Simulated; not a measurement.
# LiAcO2 at 3 levels of theory: results, times and hardware

The system is a crystal of composition LiAcO2. A run at the r²SCAN level (4 atoms, 8×8×8 k mesh) needed 7.1 s, on 2 threads of an Intel Xeon 6975P-C (Granite Rapids). Every run below took under ten seconds.

Cell: 4 atoms, space group R-3m, edges of 5.604 Å, angles of 39.5°, 16.05 Å³ per atom. Single points with forces, stress and populations, computed with an electronic-structure code. Settings: plane waves to 600 eV with PAW; an 8×8×8 k mesh; no spin polarisation. Each one ran with 2 threads of an Intel Xeon 6975P-C (Granite Rapids).
- LDA: 3.7 s; gap 3.06 eV, pressure −5.8 GPa, largest force 0.332 eV/Å
- PBEsol: 3.7 s; gap 3.06 eV, pressure −3.3 GPa, largest force 0.206 eV/Å
- r²SCAN (also fields on a grid): 7.1 s; gap 3.83 eV, pressure −1.0 GPa, largest force 0.012 eV/Å

No ratio to LDA is drawn for r²SCAN, since the runs differ in settings. The gap is 0.77 eV wider with r²SCAN than with LDA.

The r²SCAN run was launched with `dft run input.yaml --threads 2 --pin off --max-ram 3072MiB --backend cpu --events-out ev --progress --plain --runs-dir out`.

Each time is the wall time of a single run on a host shared with other jobs, which makes it rough. The times of the program are those of a development build of December 2026. Gaps are read on the k mesh, which can miss the band edges. Results belong to these settings; their convergence is not shown here.
